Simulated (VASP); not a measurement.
# How long does r²SCAN take for VBi2?

The system is a periodic cell of composition VBi2. A run at the r²SCAN level (3 atoms, 2×2×2 shifted k mesh) needed 1.9 min in VASP, with 1 MPI rank on an Intel Xeon. Every run below took under five minutes.

Cell: 3 atoms, space group P1, edges of 5.089, 5.227 and 5.318 Å, angles of 62.4°, 63.5° and 58.4°, 34.25 Å³ per atom. Single points with forces, stress and populations, run with VASP 6.6.1. Settings: a 2×2×2 shifted k mesh; spin-polarised.

| Method | Basis | Gap (eV) | Pressure (GPa) | Largest force (eV/Å) | Net moment (μB) | Wall time | Hardware |
| --- | --- | --- | --- | --- | --- | --- | --- |
| PBE | PAW (Bi_d, V_sv), 500 eV | none | 2.5 | 2.024 | 3.49 | 24 s | 1 MPI rank, Intel Xeon Platinum 8559C (Emerald Rapids) |
| r²SCAN | PAW (Bi_d, V_sv), 550 eV | none | 2.2 | 2.029 | 3.71 | 1.9 min | 1 MPI rank, Intel Xeon |

No ratio is drawn from the two times, since the runs differ in hardware and settings. The forces show that the atoms are well away from equilibrium. The time of r²SCAN includes a first step with PBE, which took 34 s.

Each step of the r²SCAN run was launched with `mpirun -np 1 vasp_std > vasp.out`.

Each time is the wall time of a single run on a host shared with other jobs, which makes it rough. The 2×2×2 mesh is coarse, and a denser one would cost more. The results hold for the settings shown, and need not be converged.
